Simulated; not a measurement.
# Timings for GaAsH4: PBE, CCSDT(Q) and more

GaAsH4 has 6 atoms, and is taken here as neutral and with spin multiplicity 1. A run at the CCSDT(Q)/cc-pVTZ level (142 basis functions) needed 23 s, on one NVIDIA H100 GPU and 2 threads of an AMD EPYC 7R13 (Zen 3).

Neighbour distances: Ga–As 2.41 Å, As–H 1.52 Å, Ga–H 1.57 Å. Single points, run with an electronic-structure code. Settings: cc-pVTZ (142 functions).

| Method | Energy (hartree) | Correlation energy (hartree) | HOMO–LUMO gap (eV) | Wall time | Hardware | Notes |
| --- | --- | --- | --- | --- | --- | --- |
| PBE | −4162.56091 | – | 3.59 | 2.7 s | 1 × NVIDIA H100 + 2 threads, AMD EPYC 7R13 (Zen 3) |  |
| B97M-V | −4162.42182 | – | – | 8.5 s | 1 × NVIDIA H100 + 2 threads, AMD EPYC 7R13 (Zen 3) |  |
| r²SCAN | −4163.17835 | – | – | 4.4 s | 1 × NVIDIA H100 + 2 threads, AMD EPYC 7R13 (Zen 3) |  |
| HF | −4159.85047 | – | – | 3.5 s | 1 thread, AMD EPYC 7R13 (Zen 3) | unrestricted |
| B3LYP | −4163.30131 | – | – | 4.5 s | 1 × NVIDIA H100 + 2 threads, AMD EPYC 7R13 (Zen 3) |  |
| PBE0 | −4162.67223 | – | 5.36 | 5.5 s | 1 × NVIDIA H100 + 2 threads, AMD EPYC 7R13 (Zen 3) |  |
| ωB97M-V | −4162.95556 | – | 9.03 | 6.5 s | 1 × NVIDIA H100 + 2 threads, AMD EPYC 7R13 (Zen 3) |  |
| B2PLYP | −4162.36612 | – | – | 6.0 s | 1 × NVIDIA H100 + 2 threads, AMD EPYC 7R13 (Zen 3) | 28 frozen orbitals |
| RPA@PBE | −4160.25972 | −0.45651 | – | 5.5 s | 1 × NVIDIA H100 + 2 threads, AMD EPYC 7R13 (Zen 3) | 28 frozen orbitals |
| CCSD(T) | −4160.12399 | −0.27347 | – | 6.5 s | 1 thread, AMD EPYC 7R13 (Zen 3) | 28 frozen orbitals |
| BCCD(T) | −4160.12403 | −0.27352 | – | 4.5 s | 1 × NVIDIA H100 + 2 threads, AMD EPYC 7R13 (Zen 3) | 28 frozen orbitals |
| CCSDT(Q) | −4160.12550 | −0.27499 | – | 23 s | 1 × NVIDIA H100 + 2 threads, AMD EPYC 7R13 (Zen 3) | 28 frozen orbitals |

No ratio to PBE is drawn for the higher levels, because of different hardware or a GPU on a shared host. CCSDT(Q) lies 1.51 millihartree below CCSD(T).

Neighbour distances: Ga–As 2.41 Å, As–H 1.52 Å, Ga–H 1.57 Å. Single points, computed with an electronic-structure code. Hardware for each run: 2 threads of an AMD EPYC 7B13 (Zen 3).

| Method | Basis | Energy (hartree) | Correlation energy (hartree) | HOMO–LUMO gap (eV) | Wall time | Notes |
| --- | --- | --- | --- | --- | --- | --- |
| LDA | def2-TZVPP (152 functions) | −4156.76700 | – | 3.49 | 0.85 s |  |
| MP2 | def2-QZVPP (298 functions) | −4160.89754 | −1.04082 | – | 13 s | 18 frozen orbitals |

No cost ratio is given, since the runs differ in settings.

The CCSDT(Q)/cc-pVTZ run was launched with `dft run in.yaml --threads 2 --pin off --events-out ev --progress --plain --max-ram 24576MiB --backend cuda --devices 0, --max-vram 18GiB`.

Each time is the wall time of a single run on a shared host, where other jobs can slow it. Other jobs may have used the GPU too. The program was a development build of December 2026, and later builds may differ in speed. Unless noted, its times include a search for a lower state from other starts. The results hold for the settings shown, and need not be converged.
